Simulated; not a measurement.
# KLuC2O6: results and run times by method

The system is a crystal of composition KLuC2O6. A run at the r²SCAN level (20 atoms, 4×4×4 k mesh) took 2.4 min, on 1 thread of an Arm Neoverse V1. Every run below took under five minutes.

Cell: 20 atoms, space group C2/c, edges of 6.324, 6.324 and 6.862 Å, angles of 103.7°, 103.7° and 96°, 12.76 Å³ per atom. Single points with forces, stress, populations and field gradients, run with an electronic-structure code. Settings: a 4×4×4 k mesh; no spin polarisation. Each one ran with 1 thread of an Arm Neoverse V1.
- PBE (plane waves to 420 eV with PAW): 94 s; gap 4.51 eV, pressure 0.6 GPa, largest force 0.558 eV/Å
- r²SCAN (plane waves to 500 eV with PAW): 2.4 min; gap 5.12 eV, pressure −3.8 GPa, largest force 0.983 eV/Å

No cost ratio is given, since the runs differ in settings. The forces show that the atoms are well away from equilibrium.

The r²SCAN run was launched with `dft run input.yaml --threads 1 --pin off --max-ram 2560MiB --backend cpu --events-out ev --progress --plain --runs-dir out`.

Each time is the wall time of a single run on a shared host, where other jobs can slow it. The times of the program are those of a development build of December 2026. Gaps are read on the k mesh, which can miss the band edges. The results hold for the settings shown, and need not be converged.
